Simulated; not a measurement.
# Timings for C3HClFN2: r²SCAN, CCSD(T) and more

C3HClFN2 (SMILES Fc1nc[n-]c1Cl) has 8 atoms, and is taken here with a charge of −1 and with spin multiplicity 1. A run at the CCSD(T)/def2-SVPD level (158 basis functions) needed 28 s, on 4 threads of an Arm Neoverse V2. Every run below took under a minute.

Neighbour distances include: C–Cl 1.76 Å, C–F 1.36 Å, C–N 1.34 to 1.36 Å, C–C 1.39 Å. Single points, run with an electronic-structure code. Each one ran with 4 threads of an Arm Neoverse V2.
- MP2 (def2-TZVPPD, 293 functions; 11 frozen orbitals): 4.8 s; energy −783.48656 hartree, correlation energy −1.32193 hartree
- CCSD(T) (def2-SVPD, 158 functions; 11 frozen orbitals): 28 s; energy −782.80246 hartree, correlation energy −1.15143 hartree

No ratio is drawn from the two times, since the runs differ in settings.

Another geometry was used too. Neighbour distances include: C–Cl 1.72 Å, C–F 1.36 Å, C–N 1.33 to 1.35 Å, C–C 1.37 Å. Single point, computed with an electronic-structure code. Settings: def2-SVPD (158 functions); no search from other starts. r²SCAN-D4 took 1.6 s on 4 threads of an Arm Neoverse V2. Result: energy −783.95429 hartree.

The CCSD(T)/def2-SVPD run was launched with `dft run input.yaml --threads 4 --pin off --max-ram 7830MiB --events-out events.jsonl --progress --plain --runs-dir runs`.

Each time is the wall time of a single run on a host shared with other jobs, which makes it rough. The times of the program are those of a development build of December 2026. Unless noted, its times include a search for a lower state from other starts. The results hold for the settings shown, and need not be converged.
